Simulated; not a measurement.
# Timings for CH9AlGaNO: r²SCAN, CCSD(T) and more

CH9AlGaNO has 14 atoms, and is taken here as neutral and with spin multiplicity 1. A run at the CCSD(T)/def2-SVP level (137 basis functions) finished in 46 s, on 2 threads of an Intel Xeon at 2.5 GHz (Skylake/Cascade Lake). Every run below took under a minute.

Neighbour distances include: Ga–Al 2.94 Å, Ga–O 1.98 Å, Ga–N 2.01 Å, Al–O 1.86 Å. Single points, run with an electronic-structure code. Hardware for each run: 2 threads of an Intel Xeon at 2.5 GHz (Skylake/Cascade Lake).

| Method | Basis | Energy (hartree) | Correlation energy (hartree) | HOMO–LUMO gap (eV) | Dipole (D) | Wall time | Notes |
| --- | --- | --- | --- | --- | --- | --- | --- |
| PBE0 | def2-SVPD (197 functions) | −2339.91054 | – | 7.05 | 0.94 | 20 s | also forces |
| MP2 | def2-TZVPP (309 functions) | −2338.78259 | −0.97443 | – | – | 25 s | 17 frozen orbitals |
| CCSD(T) | def2-SVP (137 functions) | −2338.14601 | −0.87346 | – | – | 46 s | 17 frozen orbitals |

No ratio to PBE0/def2-SVPD is drawn for MP2/def2-TZVPP or CCSD(T)/def2-SVP, since the runs differ in settings.

Another geometry was used too. Neighbour distances include: Ga–Al 2.86 Å, Ga–O 1.97 Å, Ga–N 2.00 Å, Al–O 1.82 Å. Single point, run with an electronic-structure code. Settings: def2-SVP (137 functions); no search from other starts. r²SCAN-D4 took 4.8 s on 2 threads of an Intel Xeon at 2.5 GHz (Skylake/Cascade Lake). Result: energy −2340.32970 hartree.

The CCSD(T)/def2-SVP run was launched with `dft run input.yaml --threads 2 --pin off --max-ram 4350MiB --events-out events.jsonl --progress --plain --runs-dir runs`.

Each time is the wall time of a single run on a host shared with other jobs, which makes it rough. The times of the program are those of a development build of December 2026. Unless noted, its times include a search for a lower state from other starts. Results belong to these settings; their convergence is not shown here.
